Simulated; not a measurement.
How long does MP2 take for C3H2AlF?

C3H2AlF (SMILES C=C=[C-][Al+][F]) has 7 atoms, and is taken here as neutral and with spin multiplicity 3, which need not be its ground state. A run at the MP2/def2-TZVPP level (194 basis functions) needed 28 s, on 1 thread of an AMD EPYC (Zen 3). Every run below took under a minute.

Neighbour distances: Al–F 1.67 Å, Al–C 1.91 Å, C–C 1.25 to 1.36 Å, C–H 1.09 Å. Single points, computed with an electronic-structure code. Settings: unrestricted. Hardware for each run: 1 thread of an AMD EPYC (Zen 3).

Method   Basis                       Energy (hartree)  Correlation energy (hartree)  Dipole (D)  Wall time  Notes
PBE0     def2-TZVPD (212 functions)  −457.48120        –                             2.58        56 s       also forces
MP2      def2-TZVPP (194 functions)  −456.91683        −0.71127                      –           28 s       9 frozen orbitals
CCSD(T)  def2-SVP (84 functions)     −456.48375        −0.62341                      –           57 s       9 frozen orbitals

No ratio to PBE0/def2-TZVPD is drawn for MP2/def2-TZVPP or CCSD(T)/def2-SVP, since the runs differ in settings. ⟨S²⟩ of the unrestricted determinant reaches 2.28, against 2.00 for a pure spin state.

Another geometry was used too. Neighbour distances: Al–F 1.67 Å, Al–C 1.96 Å, C–C 1.24 to 1.34 Å, C–H 1.08 Å. Single point, computed with an electronic-structure code. Settings: def2-SVP (84 functions); unrestricted; no search from other starts. r²SCAN-D4 took 11 s on 1 thread of an AMD EPYC (Zen 3). Result: energy −457.35470 hartree.

The MP2/def2-TZVPP run was launched with:
    dft run input.yaml --threads 1 --pin off --max-ram 2610MiB --events-out events.jsonl --progress --plain --runs-dir runs

Each time is the wall time of a single run on a shared host, where other jobs can slow it. The program was a development build of December 2026, and later builds may differ in speed. Unless noted, its times include a search for a lower state from other starts. Results belong to these settings; their convergence is not shown here.
